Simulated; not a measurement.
# How long does PBE0 take for SiSbNH2F?

SiSbNH2F has 6 atoms, and is taken here with a charge of +1 and with spin multiplicity 1. A run at the PBE0/def2-TZVPD level (194 basis functions) needed 13 s, on 2 threads of an Arm Neoverse V2. Every run below took under a minute.

Neighbour distances: Si–Sb 2.57 Å, Si–F 1.60 Å, Si–N 1.68 Å, N–H 1.01 to 1.02 Å. Single points, computed with an electronic-structure code. Each one ran with 2 threads of an Arm Neoverse V2.

| Method | Basis | Energy (hartree) | Wall time | Notes |
| --- | --- | --- | --- | --- |
| r²SCAN-D4 | def2-SVP (82 functions) | −685.07356 | 1.8 s | no search from other starts; core potential |
| HF | STO-3G (48 functions) | −6689.72425 | 0.58 s |  |

No ratio is drawn from the two times, since the runs differ in settings.

Another geometry was used too. Neighbour distances: Si–Sb 2.55 Å, Si–F 1.59 Å, Si–N 1.66 Å, N–H 1.02 Å. Single point, run with an electronic-structure code. Settings: def2-TZVPD (194 functions); core potential. PBE0 took 13 s on 2 threads of an Arm Neoverse V2. Result: energy −685.12579 hartree.

The PBE0/def2-TZVPD run was launched with `dft run input.yaml --threads 2 --pin off --max-ram 4350MiB --events-out events.jsonl --progress --plain --runs-dir runs`.

Each time is the wall time of a single run on a host shared with other jobs, which makes it rough. The program was a development build of December 2026, and later builds may differ in speed. Unless noted, its times include a search for a lower state from other starts. Results belong to these settings; their convergence is not shown here.
